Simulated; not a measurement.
# Timings for BSiNH5: PBE, CCSD(T) and more

BSiNH5 has 8 atoms, and is taken here as neutral and with spin multiplicity 2. A run at the CCSD(T)/def2-TZVPP level (174 basis functions) took 1.8 min, on 2 threads of an Arm Neoverse V2. Every run below took under five minutes.

Neighbour distances include: B–Si 2.08 Å, B–N 1.40 Å, Si–H 1.51 to 1.69 Å, N–H 1.00 to 1.01 Å. Single points, computed with an electronic-structure code. Settings: def2-TZVPP (174 functions); unrestricted. Hardware for each run: 2 threads of an Arm Neoverse V2.

| Method | Energy (hartree) | Correlation energy (hartree) | Wall time | Notes |
| --- | --- | --- | --- | --- |
| PBE-D4 | −371.83387 | – | 3.2 s |  |
| r²SCAN-D4 | −372.01514 | – | 8.5 s |  |
| B3LYP-D4 | −372.12899 | – | 4.5 s |  |
| PBE0-D4 | −371.86893 | – | 4.5 s |  |
| ωB97M-V | −372.01816 | – | 15 s |  |
| CCSD(T) | −371.45677 | −0.49538 | 1.8 min | 7 frozen orbitals |

No ratio to PBE-D4 is drawn for the higher levels, because of different settings or searches for a lower state.

The CCSD(T) run was launched with `dft run in.yaml --threads 2 --pin off --events-out ev --progress --plain --max-ram 4352MiB`.

Each time is the wall time of a single run on a host shared with other jobs, which makes it rough. The times of the program are those of a development build of December 2026. Unless noted, its times include a search for a lower state from other starts. Results belong to these settings; their convergence is not shown here.
